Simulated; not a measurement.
# What r²SCAN and CCSD(T) cost for C4H10AlN

C4H10AlN (SMILES C[N]1CC[CH2][AlH]1) has 16 atoms, and is taken here as neutral and with spin multiplicity 1. A run at the CCSD(T)/def2-SVP level (138 basis functions) took 6.0 s, on 4 threads of an Intel Xeon 6975P-C (Granite Rapids).

Neighbour distances include: Al–N 1.80 Å, Al–C 1.98 Å, C–N 1.44 to 1.46 Å, C–C 1.55 Å. Single points, run with an electronic-structure code. Each one ran with 4 threads of an Intel Xeon 6975P-C (Granite Rapids).

| Method | Basis | Energy (hartree) | Correlation energy (hartree) | HOMO–LUMO gap (eV) | Dipole (D) | Wall time | Notes |
| --- | --- | --- | --- | --- | --- | --- | --- |
| PBE0 | def2-SVPD (204 functions) | −455.05078 | – | 5.65 | 0.24 | 2.4 s | also forces |
| MP2 | def2-TZVPP (337 functions) | −454.73424 | −0.98194 | – | – | 4.2 s | 10 frozen orbitals |
| CCSD(T) | def2-SVP (138 functions) | −454.33437 | −0.89628 | – | – | 6.0 s | 10 frozen orbitals |

No ratio to PBE0/def2-SVPD is drawn for MP2/def2-TZVPP or CCSD(T)/def2-SVP, since the runs differ in settings.

Another geometry was used too. Neighbour distances include: Al–N 1.79 Å, Al–C 1.99 Å, C–N 1.45 to 1.46 Å, C–C 1.54 to 1.55 Å. Single point, run with an electronic-structure code. Settings: def2-SVP (138 functions); no search from other starts. r²SCAN-D4 took 0.93 s on 4 threads of an Intel Xeon 6975P-C (Granite Rapids). Result: energy −455.24660 hartree.

The CCSD(T)/def2-SVP run was launched with `dft run input.yaml --threads 4 --pin off --max-ram 7830MiB --events-out events.jsonl --progress --plain --runs-dir runs`.

Times are wall-clock times, each measured once on a host shared with other jobs, which makes it rough. The times of the program are those of a development build of December 2026. Unless noted, its times include a search for a lower state from other starts. Results belong to these settings; their convergence is not shown here.
